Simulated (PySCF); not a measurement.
# Timings for C13H16O: PBE, B3LYP and more

C13H16O (SMILES C#CCOc1cc(C)ccc1C(C)C) has 30 atoms, and is taken here as neutral and with spin multiplicity 1. An NMR calculation at the B3LYP/pcSseg-1 level (318 basis functions) took 2.0 min in PySCF, on 1 thread of an Intel Xeon Platinum 8375C (Ice Lake).

Neighbour distances: C–O 1.37 to 1.41 Å, C–C 1.20 to 1.53 Å, C–H 1.05 to 1.10 Å. NMR calculations, run with PySCF 2.14.0 (with in-house routines). Settings: pcSseg-1 (318 functions); density fitting. Each one ran with 1 thread of an Intel Xeon Platinum 8375C (Ice Lake).

| Method | Mean C shielding (ppm) | Mean H shielding (ppm) | HOMO–LUMO gap (eV) | Wall time | Notes |
| --- | --- | --- | --- | --- | --- |
| PBE | 94.6 | 28.43 | 4.38 | 3.0 min |  |
| B3LYP | 92.5 | 28.63 | 5.89 | 2.0 min |  |
| PBE0 | 98.1 | 28.50 | 6.28 | 2.7 min | also fields on a grid |

On like hardware and at like settings, B3LYP took about 0.69 times as long as PBE. A ratio under one can come from fewer iterations or a quieter host. No ratio to PBE is drawn for PBE0, since the runs differ in settings.

Each time is the wall time of a single run on a host shared with other jobs, which makes it rough. The results hold for the settings shown, and need not be converged.
